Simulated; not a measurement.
# Timings for WS4: PBE, CCSD(T) and more

WS4 has 5 atoms, and is taken here as neutral and with spin multiplicity 1. A run at the CCSD(T)/def2-TZVPP level (224 basis functions) finished in 3.1 min, on 4 threads of an AMD EPYC 7R43 (Zen 3), building on an earlier run.

Neighbour distances: W–S 2.15 to 2.40 Å, S–S 2.11 Å. Single points, run with an electronic-structure code. Settings: no search from other starts; core potential; started from an earlier run. Hardware for each run: 4 threads of an AMD EPYC 7R43 (Zen 3).

| Method | Basis | Energy (hartree) | Correlation energy (hartree) | HOMO–LUMO gap (eV) | Dipole (D) | Wall time | Notes |
| --- | --- | --- | --- | --- | --- | --- | --- |
| PBE-D4 | def2-TZVP (188 functions) | −1659.45379 | – | 0.95 | 1.64 | 2.8 s | also forces |
| r²SCAN-D4 | def2-TZVP (188 functions) | −1659.99725 | – | 1.13 | – | 6.0 s |  |
| HF | def2-TZVP (188 functions) | −1656.63313 | – | 7.95 | – | 2.8 s |  |
| PBE0-D4 | def2-TZVP (188 functions) | −1659.49455 | – | 2.53 | – | 6.0 s |  |
| ωB97M-V | def2-TZVP (188 functions) | −1659.86185 | – | 6.37 | – | 12 s |  |
| MP2 | def2-TZVP (188 functions) | −1657.77388 | −1.14074 | – | – | 4.8 s | 20 frozen orbitals |
| RPA@PBE | def2-TZVP (188 functions) | −1658.21786 | −1.67441 | – | – | 5.5 s | 20 frozen orbitals |
| CCSD(T) | def2-TZVPP (224 functions) | −1657.91114 | −1.27407 | – | – | 3.1 min | 20 frozen orbitals |

No ratio to PBE-D4/def2-TZVP is drawn for the higher levels, since the runs differ in settings. The T1 diagnostic reaches 0.053, so coupled cluster is less dependable here than usual.

The CCSD(T)/def2-TZVPP run was launched with `dft run in.yaml --threads 4 --pin off --events-out ev --progress --plain --max-ram 4787MiB`.

Each time is the wall time of a single run on a host shared with other jobs, which makes it rough. The times of the program are those of a development build of December 2026. The results hold for the settings shown, and need not be converged.
